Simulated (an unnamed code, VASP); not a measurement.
# Timings for AlP: PBE, B3LYP and more

The system is a crystal of composition AlP. A run at the B3LYP level (2 atoms, 4×4×4 k mesh) needed 6.3 s in the unnamed code, on one NVIDIA H100 GPU and 2 threads of an AMD EPYC 7R13 (Zen 3).

Cell: 2 atoms, space group Fm-3m, edges of 3.990 Å, angles of 60°, 22.46 Å³ per atom. Single points with forces and stress, computed with the unnamed code. Settings: no spin polarisation.

| Method | Basis | k mesh | Gap (eV) | Pressure (GPa) | Wall time | Hardware | Notes |
| --- | --- | --- | --- | --- | --- | --- | --- |
| BLYP | PAW, 420 eV | 8×8×8 | none | −12.4 | 0.47 s | 2 threads, AMD EPYC 9R45 (Zen 5) | also bands on a path |
| PBE | PAW, 420 eV | 8×8×8 | none | −16.2 | 0.45 s | 2 threads, AMD EPYC 9R45 (Zen 5) | also bands on a path |
| r²SCAN | PAW, 500 eV | 8×8×8 | none | −17.7 | 1.0 s | 2 threads, AMD EPYC 9R45 (Zen 5) | also bands on a path and band characters |
| B3LYP | PAW, 420 eV | 4×4×4 | none | −15.4 | 6.3 s | 1 × NVIDIA H100 + 2 threads, AMD EPYC 7R13 (Zen 3) |  |
| HSE06 | PAW, 420 eV | 4×4×4 | none | −18.6 | 15 s | 1 × NVIDIA H100 + 2 threads, AMD EPYC 7R13 (Zen 3) | also bands on a path |
| PBE0 | PAW, 420 eV | 4×4×4 | none | −19.0 | 8.2 s | 1 × NVIDIA H100 + 2 threads, AMD EPYC 7R13 (Zen 3) |  |

No ratio to PBE is drawn for the higher levels, since the runs differ in hardware or settings.

The starting cell is the same as above. Relaxations of cell and atoms, computed with VASP 6.6.1. Settings: no spin polarisation.

| Method | Basis | k mesh | Relaxed volume (Å³/atom) | Gap (eV) | Hardware |
| --- | --- | --- | --- | --- | --- |
| PBE | PAW (Al, P), 600 eV | 8×8×8 | 16.27 | none | 1 MPI rank, AMD EPYC 7R13 (Zen 3) |
| HF | PAW (Al, P), 600 eV | 4×4×4 | 17.00 | none | 1 MPI rank, Intel Xeon 6975P-C (Granite Rapids) |
| HSE06 | PAW (Al, P), 500 eV | 4×4×4 | 16.05 | none | 1 MPI rank, Intel Xeon Platinum 8488C (Sapphire Rapids) |

Each step of the HSE06 (VASP) run was launched with `mpirun -np 1 vasp_std > vasp.out`.

Times are wall-clock times, each measured once on a host shared with other jobs, which makes it rough. Other jobs may have used the GPU too. The unnamed code was a development build of December 2026, and later builds may differ in speed. The 4×4×4 mesh is coarse, and a denser one would cost more. Results belong to these settings; their convergence is not shown here.
